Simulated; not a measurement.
The cost of calculations on Pb3S3

Pb3S3 has 6 atoms, and is taken here with a charge of −1 and with spin multiplicity 2. A run at the RPA@PBE/def2-TZVPD level (306 basis functions) needed 18 s, on 4 threads of an Intel Xeon 6975P-C (Granite Rapids), building on an earlier run. Every run below took under a minute.

Neighbour distances: Pb–Pb 3.34 Å, Pb–S 2.63 to 2.76 Å. Single points, run with an electronic-structure code. Settings: def2-TZVPD (306 functions); unrestricted; no search from other starts; core potential; started from an earlier run. Each one ran with 4 threads of an Intel Xeon 6975P-C (Granite Rapids).

Method      Energy (hartree)  Correlation energy (hartree)  Wall time  Notes
PBE-D4      −1773.18632       –                             6.0 s      also forces
r²SCAN-D4   −1773.77541       –                             13 s
LC-ωPBE     −1773.26673       –                             10 s
PBE0-D4     −1773.17102       –                             15 s
r²SCAN0-D4  −1773.57569       –                             21 s
MP2         −1770.16025       −1.74593                      21 s       27 frozen orbitals
RPA@PBE     −1770.66077       −2.35520                      18 s       27 frozen orbitals

No ratio to PBE-D4 is drawn for the higher levels, since the runs differ in settings. The highest filled level lies above zero in at least one run, where the extra charge is then held only by the finite basis.

The RPA@PBE run was launched with:
    dft run in.yaml --threads 4 --pin off --events-out ev --progress --plain --max-ram 4787MiB

Times are wall-clock times, each measured once on a host shared with other jobs, which makes it rough. The program was a development build of December 2026, and later builds may differ in speed. The results hold for the settings shown, and need not be converged.
